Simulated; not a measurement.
# ZrNH3ClF3 at 2 levels of theory: results, times and hardware

ZrNH3ClF3 has 9 atoms, and is taken here as neutral and with spin multiplicity 1. A geometry optimisation at the PBE0-D4/def2-SVP level (120 basis functions) needed 21 s, on 4 threads of an Arm Neoverse V2. Every run below took under five minutes.

Neighbour distances at the start include: Zr–Cl 2.35 Å, Zr–F 1.89 Å, Zr–N 2.15 Å, F–H 0.93 Å. No bond of normal length joins ZrNH2ClF2 and HF, which come within 2.25 Å. Geometry optimisation, computed with an electronic-structure code. Settings: def2-SVP (120 functions); core potential. r²SCANh took 2.0 min on 4 threads of an Arm Neoverse V1. Result: energy −863.10132 hartree, dipole 5.76 D.

Neighbour distances at the start include: Zr–Cl 2.49 Å, Zr–F 1.89 Å, Zr–N 1.99 Å, F–H 0.93 Å. No bond of normal length joins ZrNH2ClF2 and HF, which come within 2.57 Å. Geometry optimisation, run with an electronic-structure code. Settings: def2-SVP (120 functions); core potential. PBE0-D4 took 21 s on 4 threads of an Arm Neoverse V2. Result: energy −862.72072 hartree, dipole 1.74 D.

The PBE0-D4 run was launched with `dft run input.yaml --threads 4 --pin off --max-ram 5120MiB --backend cpu --events-out ev --progress --plain --runs-dir out`.

Times are wall-clock times, each measured once on a shared host, where other jobs can slow it. The times of the program are those of a development build of December 2026. Unless noted, its times include a search for a lower state from other starts. The results hold for the settings shown, and need not be converged.
